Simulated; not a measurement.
# Timings for CH5LiSi2: PBE, CCSD(T) and more

CH5LiSi2 has 9 atoms, and is taken here as neutral and with spin multiplicity 1. A run at the CCSD(T)/def2-TZVPP level (204 basis functions) finished in 62 s, on 2 threads of an Arm Neoverse V1.

Neighbour distances: Si–C 1.69 to 1.82 Å, Li–C 1.92 Å, Si–H 1.49 to 1.50 Å. Single points, computed with an electronic-structure code. Settings: def2-TZVPP (204 functions). Each run used 2 threads of an Arm Neoverse V1.

| Method | Energy (hartree) | Correlation energy (hartree) | HOMO–LUMO gap (eV) | Wall time | Notes |
| --- | --- | --- | --- | --- | --- |
| PBE-D4 | −627.21306 | – | – | 3.0 s |  |
| r²SCAN-D4 | −627.50916 | – | – | 6.0 s |  |
| B3LYP-D4 | −627.65942 | – | – | 3.5 s |  |
| PBE0-D4 | −627.27904 | – | 4.58 | 4.0 s |  |
| ωB97M-V | −627.51170 | – | – | 14 s |  |
| CCSD(T) | −626.59166 | −0.52774 | – | 62 s | 11 frozen orbitals |

With matching settings and hardware, r²SCAN-D4 took about 2.0 times as long as PBE-D4, ωB97M-V about 4.7 times and CCSD(T) about 20 times.

The CCSD(T) run was launched with `dft run in.yaml --threads 2 --pin off --events-out ev --progress --plain --max-ram 4352MiB`.

Times are wall-clock times, each measured once on a host shared with other jobs, which makes it rough. The program was a development build of December 2026, and later builds may differ in speed. Unless noted, its times include a search for a lower state from other starts. Results belong to these settings; their convergence is not shown here.
